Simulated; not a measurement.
# C3H3NSSe at 3 levels of theory: results, times and hardware

C3H3NSSe (SMILES [SeH]c1cnsc1) has 9 atoms, and is taken here as neutral and with spin multiplicity 1. A run at the CCSD(T)/def2-SVP level (121 basis functions) took 20 s, on 2 threads of an Intel Xeon at 2.7 GHz. Every run below took under a minute.

Neighbour distances include: C–Se 1.91 Å, N–S 1.67 Å, C–S 1.73 Å, C–N 1.31 Å. Single points, computed with an electronic-structure code. Each one ran with 2 threads of an Intel Xeon at 2.7 GHz.

| Method | Basis | Energy (hartree) | Correlation energy (hartree) | Wall time | Notes |
| --- | --- | --- | --- | --- | --- |
| MP2 | def2-TZVPP (256 functions) | −2968.33392 | −1.12351 | 15 s | 18 frozen orbitals |
| CCSD(T) | def2-SVP (121 functions) | −2967.56218 | −0.98884 | 20 s | 18 frozen orbitals |

No ratio is drawn from the two times, since the runs differ in settings.

Another geometry was used too. Neighbour distances include: C–Se 1.90 Å, N–S 1.63 Å, C–S 1.71 Å, C–N 1.30 Å. Single point, run with an electronic-structure code. Settings: def2-SVP (121 functions); no search from other starts. r²SCAN-D4 took 2.7 s on 2 threads of an Intel Xeon at 2.7 GHz. Result: energy −2969.92303 hartree.

The CCSD(T)/def2-SVP run was launched with `dft run input.yaml --threads 2 --pin off --max-ram 4350MiB --events-out events.jsonl --progress --plain --runs-dir runs`.

Each time is the wall time of a single run on a shared host, where other jobs can slow it. The times of the program are those of a development build of December 2026. Unless noted, its times include a search for a lower state from other starts. The results hold for the settings shown, and need not be converged.
